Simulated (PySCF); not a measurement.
# Timings for C2ClNSe: X3LYP and PBE0

C2ClNSe (SMILES N#CC(Cl)=[Se]) has 5 atoms, and is taken here as neutral and with spin multiplicity 1. A TDDFT calculation at the PBE0/def2-SVPD level (128 basis functions) finished in 8.9 s in PySCF, on 1 thread of an Arm Neoverse V2. Every run below took under ten seconds.

Neighbour distances: C–Se 1.77 Å, C–Cl 1.72 Å, C–N 1.15 Å, C–C 1.40 Å. TDDFT calculations with polarisability, computed with PySCF 2.14.0 (with in-house routines). Settings: def2-SVPD (128 functions); density fitting. Each one ran with 1 thread of an Arm Neoverse V2.

| Method | Lowest singlet excitation (eV) | HOMO–LUMO gap (eV) | Wall time | Notes |
| --- | --- | --- | --- | --- |
| PBE0 | 1.73 | 3.32 | 8.9 s | 6 singlets and 2 triplets |
| X3LYP | 1.70 | 3.05 | 8.5 s | 3 singlets and 5 triplets |

No cost ratio is given, since the runs differ in settings.

Times are wall-clock times, each measured once on a shared host, where other jobs can slow it. The results hold for the settings shown, and need not be converged.
